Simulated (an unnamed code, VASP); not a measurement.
# What r²SCAN cost for Tl

The system is a crystal of composition Tl. A relaxation of cell and atoms at the r²SCAN level (5 atoms, 8×8×4 k mesh) took 5.3 min in the unnamed code, on 1 thread of an Intel Xeon at 2.7 GHz.

Starting cell: 5 atoms, space group P4/mmm, edges of 4.828, 4.828 and 9.168 Å, angles of 90°, 42.75 Å³ per atom. Relaxation of cell and atoms, run with the unnamed code. Settings: plane waves to 500 eV with PAW; an 8×8×4 k mesh; no spin polarisation. r²SCAN took 5.3 min on 1 thread of an Intel Xeon at 2.7 GHz. Result: relaxed volume 33.36 Å³/atom, no gap.

Starting cell: 3 atoms, space group P4/mmm, edges of 4.477, 4.477 and 6.198 Å, angles of 90°, 41.42 Å³ per atom. Relaxation of cell and atoms, computed with VASP 6.6.1. Settings: plane waves to 500 eV with PAW (Tl_d); a 10×10×8 k mesh; no spin polarisation; PBE. Result: relaxed volume 41.48 Å³/atom, no gap.

The r²SCAN run was launched with `dft run input.yaml --threads 1 --pin off --max-ram 2560MiB --backend cpu --events-out ev --progress --plain --runs-dir out`.

Each time is the wall time of a single run on a shared host, where other jobs can slow it. The times of the unnamed code are those of a development build of December 2026. The results hold for the settings shown, and need not be converged.
